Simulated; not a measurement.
# The cost of calculations on C6H18AsGa

C6H18AsGa has 26 atoms, and is taken here as neutral and with spin multiplicity 1. A run at the CCSD(T)/def2-TZVPP level needed 94 s, on one NVIDIA H100 GPU and 4 threads of an AMD EPYC 7R13 (Zen 3). Every run below took under five minutes.

Neighbour distances include: Ga–As 2.75 Å, Ga–C 2.00 Å, C–C 1.52 to 1.53 Å, As–H 1.51 to 1.52 Å. Single points, run with an electronic-structure code. Settings: def2-TZVPP. Each one ran with one NVIDIA H100 GPU and 4 threads of an AMD EPYC 7R13 (Zen 3).

| Method | Energy (hartree) | Dipole (D) | Wall time | Notes |
| --- | --- | --- | --- | --- |
| LDA | −4391.65157 | 2.19 | 4.8 s | also forces |
| PBE-D4 | −4399.31730 | 2.11 | 7.0 s | also forces |
| B97M-V | −4399.50565 | 2.10 | 11 s | also forces |
| r²SCAN-D4 | −4400.11207 | 2.22 | 8.3 s | also forces |
| B3LYP-D4 | −4400.42949 | 2.10 | 8.4 s | also forces |
| PBE0-D4 | −4399.47258 | 2.23 | 11 s | also forces |
| ωB97M-V | −4399.88663 | 2.15 | 11 s | also forces |
| B2PLYP | −4399.29810 | – | 18 s |  |
| MP2 | −4396.80563 | – | 5.8 s |  |
| CCSD(T) | −4396.95490 | – | 94 s |  |

No ratio to PBE-D4 is drawn for the higher levels, because of different settings or a GPU on a shared host.

Each time is the wall time of a single run on a shared host, where other jobs can slow it. Other jobs may have used the GPU too. The program was a development build of December 2026, and later builds may differ in speed. Unless noted, its times include a search for a lower state from other starts. Results belong to these settings; their convergence is not shown here.
